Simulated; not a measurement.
# Timings for LiBH2SeO2: HF and r²SCAN

LiBH2SeO2 has 7 atoms, and is taken here as neutral and with spin multiplicity 1. A run at the r²SCAN-D4/def2-SVP level (93 basis functions) needed 2.0 s, on 1 thread of an Intel Xeon Platinum 8488C (Sapphire Rapids). Every run below took under ten seconds.

Neighbour distances include: Se–O 1.77 Å, Li–Se 2.77 Å, B–O 1.29 to 1.41 Å, Li–O 1.61 Å. Single points, computed with an electronic-structure code. Each run used 1 thread of an Intel Xeon Platinum 8488C (Sapphire Rapids).

| Method | Basis | Energy (hartree) | Wall time | Notes |
| --- | --- | --- | --- | --- |
| r²SCAN-D4 | def2-SVP (93 functions) | −2585.16185 | 2.0 s | no search from other starts |
| HF | STO-3G (40 functions) | −2554.26585 | 0.30 s |  |

No cost ratio is given, since the runs differ in settings.

The r²SCAN-D4/def2-SVP run was launched with `dft run input.yaml --threads 1 --pin off --max-ram 2610MiB --events-out events.jsonl --progress --plain --runs-dir runs`.

Each time is the wall time of a single run on a host shared with other jobs, which makes it rough. The times of the program are those of a development build of December 2026. Unless noted, its times include a search for a lower state from other starts. Results belong to these settings; their convergence is not shown here.
